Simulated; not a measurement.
# C2H6GaI: results and run times by method

C2H6GaI has 10 atoms, and is taken here with a charge of +1 and with spin multiplicity 2. A run at the PBE0-D4/def2-TZVP level (196 basis functions) took 7.5 s, on 4 threads of an Arm Neoverse V1, building on an earlier run. Every run below took under a minute.

Neighbour distances: Ga–I 2.53 Å, Ga–C 1.96 Å, C–H 1.10 Å. Single points, computed with an electronic-structure code. Settings: def2-TZVP (196 functions); unrestricted; no search from other starts; core potential; started from an earlier run. Each one ran with 4 threads of an Arm Neoverse V1.

| Method | Energy (hartree) | Wall time |
| --- | --- | --- |
| PBE-D4 | −2301.74326 | 4.3 s |
| r²SCAN-D4 | −2302.21037 | 10 s |
| PBE0-D4 | −2301.81560 | 7.5 s |

No ratio to PBE-D4 is drawn for r²SCAN-D4 or PBE0-D4, because of a start from an earlier run.

The PBE0-D4 run was launched with `dft run in.yaml --threads 4 --pin off --events-out ev --progress --plain --max-ram 3916MiB`.

Each time is the wall time of a single run on a host shared with other jobs, which makes it rough. The program was a development build of December 2026, and later builds may differ in speed. The results hold for the settings shown, and need not be converged.
